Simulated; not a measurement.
# C4H6B2N2: results and run times by method

C4H6B2N2 (SMILES Bc1cncc(B)n1) has 14 atoms, and is taken here as neutral and with spin multiplicity 1. A run at the CCSD(T)/def2-SVP level (142 basis functions) took 18 s, on 2 threads of an Intel Xeon 6975P-C (Granite Rapids).

Neighbour distances include: C–N 1.33 to 1.34 Å, C–C 1.41 Å, B–C 1.56 Å, C–H 1.10 Å. Single points, run with an electronic-structure code. Hardware for each run: 2 threads of an Intel Xeon 6975P-C (Granite Rapids).
- MP2 (def2-TZVPP, 332 functions; 8 frozen orbitals): 11 s; energy −314.49354 hartree, correlation energy −1.19807 hartree
- CCSD(T) (def2-SVP, 142 functions; 8 frozen orbitals): 18 s; energy −314.02506 hartree, correlation energy −1.07766 hartree

No ratio is drawn from the two times, since the runs differ in settings.

Another geometry was used too. Neighbour distances include: C–N 1.32 to 1.34 Å, C–C 1.41 Å, B–C 1.56 Å, C–H 1.08 Å. Single point, run with an electronic-structure code. Settings: def2-SVP (142 functions); no search from other starts. r²SCAN-D4 took 1.6 s on 2 threads of an Intel Xeon 6975P-C (Granite Rapids). Result: energy −314.74533 hartree, HOMO–LUMO gap 2.36 eV.

The CCSD(T)/def2-SVP run was launched with `dft run input.yaml --threads 2 --pin off --max-ram 5220MiB --events-out events.jsonl --progress --plain --runs-dir runs`.

Times are wall-clock times, each measured once on a host shared with other jobs, which makes it rough. The times of the program are those of a development build of December 2026. Unless noted, its times include a search for a lower state from other starts. The results hold for the settings shown, and need not be converged.
